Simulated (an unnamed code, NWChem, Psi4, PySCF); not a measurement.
# How long does CCSD(T) take for C3H4?

C3H4 (SMILES C#CC) has 7 atoms, and is taken here as neutral and with spin multiplicity 3, which need not be its ground state. A run at the CCSD(T)/def2-SVPD level (92 basis functions) needed 74 s in the unnamed code, on 1 thread of an Intel Xeon 6975P-C (Granite Rapids).

Neighbour distances: C–C 1.20 to 1.45 Å, C–H 1.06 to 1.09 Å. Single points, run with the unnamed code. Settings: def2-SVPD (92 functions); unrestricted. Each run used 1 thread of an Intel Xeon 6975P-C (Granite Rapids).

| Method | Energy (hartree) | Correlation energy (hartree) | Wall time | Notes |
| --- | --- | --- | --- | --- |
| PBE | −116.19726 | – | 82 s |  |
| SVWN5 | −115.24479 | – | 35 s |  |
| r²SCAN | −116.28691 | – | 93 s |  |
| HF | −115.59862 | – | 18 s |  |
| B3LYP | −116.36407 | – | 62 s |  |
| HSE06 | −116.20698 | – | 98 s |  |
| PBE0 | −116.21422 | – | 60 s |  |
| B2PLYP | −116.22103 | – | 93 s | 3 frozen orbitals |
| MP2 | −115.95905 | −0.36043 | 37 s | 3 frozen orbitals |
| RPA@PBE | −116.20839 | −0.63626 | 2.0 min | 3 frozen orbitals |
| CCSD(T) | −116.02027 | −0.42166 | 74 s | 3 frozen orbitals |

No ratio to PBE is drawn for the higher levels, because of different settings or searches for a lower state. MP2 gives 85 % of the correlation energy of CCSD(T).

The geometry is the same as above. Single points, run with Psi4 1.11. Settings: def2-SVPD (92 functions); unrestricted.

| Method | Energy (hartree) | Correlation energy (hartree) | Dipole (D) | Hardware | Notes |
| --- | --- | --- | --- | --- | --- |
| PBE | −116.19726 | – | 0.79 | 1 thread, AMD EPYC 9R45 (Zen 5) |  |
| TPSS | −116.38621 | – | 0.72 | 1 thread, AMD EPYC 9R45 (Zen 5) |  |
| HF | −115.59862 | – | 0.70 | 1 thread, AMD EPYC 7R43 (Zen 3) |  |
| ωB97M-V | −116.28759 | – | 0.80 | 1 thread, AMD EPYC 9R45 (Zen 5) |  |
| B2PLYP | −116.22101 | – | – | 1 thread, AMD EPYC 9R45 (Zen 5) | 3 frozen orbitals; density fitting for correlation |
| MP2 | −115.95905 | −0.36043 | – | 1 thread, AMD EPYC 7R43 (Zen 3) | 3 frozen orbitals |
| MP3 | −115.99548 | −0.39686 | – | 1 thread, AMD EPYC 7B13 (Zen 3) | 3 frozen orbitals |
| CCSD(T) | −116.02027 | −0.42166 | – | 1 thread, AMD EPYC 7R43 (Zen 3) | 3 frozen orbitals |

MP2 gives 85 % of the correlation energy of CCSD(T).

The geometry is the same as above. Single points, computed with PySCF 2.14.0. Settings: def2-SVPD (92 functions); unrestricted. Each run used 1 thread of an Arm Neoverse V2.

| Method | Energy (hartree) | Dipole (D) | Notes |
| --- | --- | --- | --- |
| PBE | −116.19726 | 0.79 |  |
| TPSS | −116.38621 | 0.72 |  |
| PBE0 | −116.21422 | 0.77 |  |
| B2PLYP | −116.22103 | – | 3 frozen orbitals |

The geometry is the same as above. Single points, run with NWChem 7.3.0. Settings: def2-SVPD (92 functions); unrestricted.

| Method | Energy (hartree) | Dipole (D) | Hardware |
| --- | --- | --- | --- |
| PBE | −116.19726 | 0.79 | 1 thread, Intel Xeon at 2.6 GHz (Ice Lake) |
| r²SCAN | −116.28690 | – | 1 thread, Intel Xeon 6975P-C (Granite Rapids) |
| B3LYP | −116.36407 | 0.77 | 1 thread, Intel Xeon 6975P-C (Granite Rapids) |

The CCSD(T) (unnamed code) run was launched with `dft run input.yaml --threads 1 --pin off --max-ram 3480MiB --events-out events.jsonl --progress --plain --runs-dir runs`.

Times are wall-clock times, each measured once on a shared host, where other jobs can slow it. The times of the unnamed code are those of a development build of December 2026. Unless noted, its times include a search for a lower state from other starts. Results belong to these settings; their convergence is not shown here.
